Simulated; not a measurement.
BH3TeO at 6 levels of theory: results, times and hardware

BH3TeO has 6 atoms, and is taken here as neutral and with spin multiplicity 1. A run at the CCSD(T)/def2-TZVPP level (154 basis functions) finished in 37 s, on 2 threads of an Arm Neoverse V2. Every run below took under a minute.

Neighbour distances: B–O 1.29 Å, Te–H 1.66 Å, O–H 0.98 Å. No bond of normal length joins BHO and H2Te, which come within 2.59 Å. Single points, run with an electronic-structure code. Settings: def2-TZVPP (154 functions); core potential. Each run used 2 threads of an Arm Neoverse V2.

Method     Energy (hartree)  Correlation energy (hartree)  HOMO–LUMO gap (eV)  Wall time  Notes
PBE-D4     −369.76388        –                             –                   1.2 s
r²SCAN-D4  −369.94003        –                             –                   2.4 s
B3LYP-D4   −370.00132        –                             –                   1.7 s
PBE0-D4    −369.78619        –                             5.15                1.6 s
ωB97M-V    −369.82991        –                             –                   6.0 s
CCSD(T)    −369.12273        −0.82118                      –                   37 s       6 frozen orbitals

At the same numerical settings on the same kind of machine, r²SCAN-D4 took about 1.9 times as long as PBE-D4, ωB97M-V about 4.8 times and CCSD(T) about 29 times.

The CCSD(T) run was launched with:
    dft run in.yaml --threads 2 --pin off --events-out ev --progress --plain --max-ram 4352MiB

Each time is the wall time of a single run on a host shared with other jobs, which makes it rough. The program was a development build of December 2026, and later builds may differ in speed. Unless noted, its times include a search for a lower state from other starts. The results hold for the settings shown, and need not be converged.
